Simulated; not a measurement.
Timings for GeSiNH4F: LDA, CCSD(T) and more

GeSiNH4F (SMILES [F][GeH]1[NH][SiH2]1) has 8 atoms, and is taken here as neutral and with spin multiplicity 1. A run at the CCSD(T)/def2-TZVPP level (208 basis functions) needed 40 s, on 4 threads of an Intel Xeon Platinum 8488C (Sapphire Rapids). Every run below took under a minute.

Neighbour distances include: Ge–Si 2.29 Å, Ge–F 1.75 Å, Ge–N 1.85 Å, Si–N 1.72 Å. Single points, computed with an electronic-structure code. Hardware for each run: 4 threads of an Intel Xeon Platinum 8488C (Sapphire Rapids).

Method        Basis                       Energy (hartree)  Correlation energy (hartree)  HOMO–LUMO gap (eV)  Dipole (D)  Wall time  Notes
LDA           def2-TZVPP (208 functions)  −2518.18755       –                             4.26                –           0.70 s
revPBE-D4     def2-TZVPP (208 functions)  −2523.34499       –                             4.41                –           1.1 s
B97M-V        def2-TZVPP (208 functions)  −2523.09549       –                             4.86                –           3.9 s
r²SCAN-D4     def2-TZVPP (208 functions)  −2523.49765       –                             4.87                2.32        2.2 s      also forces
CAM-B3LYP-D4  def2-TZVPP (208 functions)  −2523.68584       –                             8.56                –           1.9 s
HSE06-D4      def2-TZVPP (208 functions)  −2523.04932       –                             5.56                –           1.7 s
PBE0-D4       def2-TZVPP (208 functions)  −2523.06242       –                             6.32                –           1.6 s
B2PLYP        def2-TZVPP (208 functions)  −2523.01691       –                             –                   –           2.5 s      16 frozen orbitals
MP2           def2-QZVPP (393 functions)  −2521.82002       −1.14225                      –                   –           9.5 s      16 frozen orbitals
RPA@PBE       def2-TZVPP (208 functions)  −2521.86310       −1.31790                      –                   –           2.0 s      16 frozen orbitals
CCSD(T)       def2-TZVPP (208 functions)  −2521.50150       −0.88261                      –                   –           40 s       16 frozen orbitals

At the same numerical settings on the same kind of machine, B2PLYP/def2-TZVPP took about 2.3 times as long as revPBE-D4/def2-TZVPP, RPA@PBE/def2-TZVPP about 1.8 times and CCSD(T)/def2-TZVPP about 36 times. No ratio to revPBE-D4/def2-TZVPP is drawn for r²SCAN-D4/def2-TZVPP or MP2/def2-QZVPP, since the runs differ in settings.

The CCSD(T)/def2-TZVPP run was launched with:
    dft run in.yaml --threads 4 --pin off --events-out ev --progress --plain --max-ram 10444MiB

Each time is the wall time of a single run on a shared host, where other jobs can slow it. The times of the program are those of a development build of December 2026. Unless noted, its times include a search for a lower state from other starts. The results hold for the settings shown, and need not be converged.
